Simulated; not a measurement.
# Timings for C5H10Si2: HF and r²SCAN

C5H10Si2 (SMILES CC1=C[SiH2]C=C1[SiH3]) has 17 atoms, and is taken here as neutral and with spin multiplicity 1. A run at the r²SCAN-D4/def2-SVP level (156 basis functions) needed 6.9 s, on 2 threads of an Intel Xeon at 2.5 GHz (Skylake/Cascade Lake).

Neighbour distances: Si–C 1.88 Å, C–C 1.34 to 1.49 Å, Si–H 1.46 to 1.47 Å, C–H 1.08 to 1.09 Å. Single points, run with an electronic-structure code. Each run used 2 threads of an Intel Xeon at 2.5 GHz (Skylake/Cascade Lake).
- r²SCAN-D4 (def2-SVP, 156 functions; no search from other starts): 6.9 s; energy −774.99470 hartree, HOMO–LUMO gap 3.48 eV
- HF (STO-3G, 53 functions): 1.2 s; energy −764.02835 hartree

No cost ratio is given, since the runs differ in settings.

The r²SCAN-D4/def2-SVP run was launched with `dft run input.yaml --threads 2 --pin off --max-ram 5220MiB --events-out events.jsonl --progress --plain --runs-dir runs`.

Times are wall-clock times, each measured once on a host shared with other jobs, which makes it rough. The program was a development build of December 2026, and later builds may differ in speed. Unless noted, its times include a search for a lower state from other starts. The results hold for the settings shown, and need not be converged.
